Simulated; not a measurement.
C2H3SSi: results and run times by method

C2H3SSi has 7 atoms, and is taken here with a charge of −1 and with spin multiplicity 1. A run at the CCSD(T)/def2-TZVPPD level (224 basis functions) took 2.1 min, on 2 threads of an Arm Neoverse V1. Every run below took under five minutes.

Neighbour distances: C–S 1.65 Å, Si–C 1.73 to 1.84 Å, Si–H 1.49 Å, C–H 1.10 Å. Single points, computed with an electronic-structure code. Settings: def2-TZVPPD (224 functions). Hardware for each run: 2 threads of an Arm Neoverse V1.

Method     Energy (hartree)  Correlation energy (hartree)  HOMO–LUMO gap (eV)  Wall time  Notes
PBE-D4     −765.25807        –                             –                   4.0 s
r²SCAN-D4  −765.56832        –                             –                   9.0 s
B3LYP-D4   −765.72100        –                             –                   5.5 s
PBE0-D4    −765.30856        –                             2.62                5.0 s
ωB97M-V    −765.58081        –                             –                   16 s
CCSD(T)    −764.57241        −0.70629                      –                   2.1 min    12 frozen orbitals

With matching settings and hardware, r²SCAN-D4 took about 2.2 times as long as PBE-D4, ωB97M-V about 4.0 times and CCSD(T) about 31 times.

The CCSD(T) run was launched with:
    dft run in.yaml --threads 2 --pin off --events-out ev --progress --plain --max-ram 4352MiB

Times are wall-clock times, each measured once on a host shared with other jobs, which makes it rough. The program was a development build of December 2026, and later builds may differ in speed. Unless noted, its times include a search for a lower state from other starts. Results belong to these settings; their convergence is not shown here.
